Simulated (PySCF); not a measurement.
# C2H6O2Si2 at 5 levels of theory: results, times and hardware

C2H6O2Si2 (SMILES O[SiH2]C#C[SiH2]O) has 12 atoms, and is taken here as neutral and with spin multiplicity 1. A run at the PBE0/def2-SVP level (122 basis functions) took 56 s in PySCF, on 1 thread of an Intel Xeon at 2.7 GHz. Every run below took under five minutes.

Neighbour distances include: Si–O 1.64 Å, Si–C 1.83 Å, C–C 1.22 Å, Si–H 1.48 Å. Single points, computed with PySCF 2.14.0. Each run used 1 thread of an Intel Xeon at 2.7 GHz.

| Method | Basis | Energy (hartree) | HOMO–LUMO gap (eV) | Dipole (D) | Wall time | Notes |
| --- | --- | --- | --- | --- | --- | --- |
| TPSS | aug-cc-pVDZ (200 functions) | −809.39025 | 5.31 | 0.10 | 4.6 min | also forces |
| HF | def2-SVP (122 functions) | −806.50956 | 13.71 | 0.31 | 22 s | also forces |
| B3LYP | 6-31G* (110 functions) | −809.27955 | 6.84 | 0.10 | 57 s | Cartesian functions; also forces |
| PBE0 | def2-SVP (122 functions) | −808.41978 | 7.34 | 0.04 | 56 s | also forces |
| B2PLYP | STO-3G (44 functions) | −798.84443 | – | – | 21 s | 14 frozen orbitals |

At the same numerical settings on the same kind of machine, PBE0/def2-SVP took about 2.5 times as long as HF/def2-SVP. No ratio to HF/def2-SVP is drawn for B3LYP/6-31G* or B2PLYP/STO-3G, since the runs differ in settings.

The PBE0/def2-SVP run was launched with `OMP_NUM_THREADS=1 python job.py`.

Each time is the wall time of a single run on a host shared with other jobs, which makes it rough. The results hold for the settings shown, and need not be converged.
